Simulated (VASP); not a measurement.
# NaO2IF2 at 2 levels of theory: results, times and hardware

The system is a crystal of composition NaO2IF2. A run at the r²SCAN level (12 atoms, 3×3×2 shifted k mesh) needed 3.1 min in VASP, with 1 MPI rank on an Intel Xeon. Every run below took under five minutes.

Cell: 12 atoms, space group Cmcm, edges of 5.023, 5.023 and 7.350 Å, angles of 90°, 90° and 92.8°, 15.43 Å³ per atom. Single points with forces, stress and fields on a grid, computed with VASP 6.6.1. Settings: a 3×3×2 shifted k mesh; no spin polarisation. Each one ran with 1 MPI rank on an Intel Xeon.

| Method | Basis | Gap (eV) | Pressure (GPa) | Largest force (eV/Å) | Wall time |
| --- | --- | --- | --- | --- | --- |
| PBE | PAW (F, I, Na_pv, O), 600 eV | 5.01 | 6.2 | 1.819 | 54 s |
| r²SCAN | PAW (F, I, Na_pv, O), 660 eV | 5.51 | 1.9 | 1.015 | 3.1 min |

No ratio is drawn from the two times, since the runs differ in settings. The forces show that the atoms are well away from equilibrium. The time of r²SCAN includes a first step with PBE, which took 56 s.

Each step of the r²SCAN run was launched with `mpirun -np 1 vasp_std > vasp.out`.

Times are wall-clock times, each measured once on a shared host, where other jobs can slow it. Gaps are read on the k mesh, which can miss the band edges. Results belong to these settings; their convergence is not shown here.
